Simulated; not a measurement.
N3H5O at 2 levels of theory: results, times and hardware

N3H5O (SMILES NNON) has 9 atoms, and is taken here as neutral and with spin multiplicity 3, which need not be its ground state. A run at the PBE0/def2-TZVPD level (196 basis functions) took 45 s, on 2 threads of an AMD EPYC (Zen 3). Every run below took under a minute.

Neighbour distances: N–O 1.39 to 1.46 Å, N–N 1.39 Å, N–H 1.02 to 1.03 Å. Single point, run with an electronic-structure code. Settings: def2-TZVPD (196 functions); unrestricted. PBE0 took 45 s on 2 threads of an AMD EPYC (Zen 3). Result: energy −241.96498 hartree.

Another geometry was used too. Neighbour distances: N–O 1.38 to 1.45 Å, N–N 1.40 Å, N–H 1.01 to 1.02 Å. Single point, run with an electronic-structure code. Settings: def2-SVP (81 functions); unrestricted; no search from other starts. r²SCAN-D4 took 8.7 s on 2 threads of an AMD EPYC (Zen 3). Result: energy −241.79075 hartree.

The PBE0/def2-TZVPD run was launched with:
    dft run input.yaml --threads 2 --pin off --max-ram 4350MiB --events-out events.jsonl --progress --plain --runs-dir runs

Each time is the wall time of a single run on a host shared with other jobs, which makes it rough. The program was a development build of December 2026, and later builds may differ in speed. Unless noted, its times include a search for a lower state from other starts. Results belong to these settings; their convergence is not shown here.
